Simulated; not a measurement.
The cost of calculations on Cs2I

Cs2I has 3 atoms, and is taken here as neutral and with spin multiplicity 4, which need not be its ground state. A run at the CCSD(T)/def2-TZVPP level (122 basis functions) took 15 s, on 4 threads of an Intel Xeon Platinum 8259CL (Cascade Lake), building on an earlier run.

No bond of normal length joins Cs, Cs and I, which come within 5.09 Å. Single points, run with an electronic-structure code. Settings: unrestricted; no search from other starts; core potential; started from an earlier run. Hardware for each run: 4 threads of an Intel Xeon Platinum 8259CL (Cascade Lake).

Method      Basis                       Energy (hartree)  Correlation energy (hartree)  Wall time  Notes
PBE-D4      def2-TZVP (108 functions)   −337.97206        –                             4.2 s
B97M-V      def2-TZVP (108 functions)   −337.97658        –                             21 s
r²SCAN-D4   def2-TZVP (108 functions)   −338.09677        –                             8.5 s
HF          def2-TZVP (108 functions)   −336.36579        –                             1.6 s
LC-ωPBE     def2-TZVP (108 functions)   −338.03858        –                             6.0 s
r²SCANh-D4  def2-TZVP (108 functions)   −338.07477        –                             9.0 s
ωB97M-V     def2-TZVP (108 functions)   −337.79848        –                             26 s
MP2         def2-TZVP (108 functions)   −337.04625        −0.68045                      1.4 s      4 frozen orbitals
RPA@PBE     def2-TZVP (108 functions)   −337.27946        −0.92941                      4.8 s      4 frozen orbitals
CCSD(T)     def2-TZVPP (122 functions)  −337.13885        −0.77305                      15 s       4 frozen orbitals

No ratio to PBE-D4/def2-TZVP is drawn for the higher levels, because of different settings or a start from an earlier run.

The CCSD(T)/def2-TZVPP run was launched with:
    dft run in.yaml --threads 4 --pin off --events-out ev --progress --plain --max-ram 3916MiB

Times are wall-clock times, each measured once on a shared host, where other jobs can slow it. The times of the program are those of a development build of December 2026. Results belong to these settings; their convergence is not shown here.
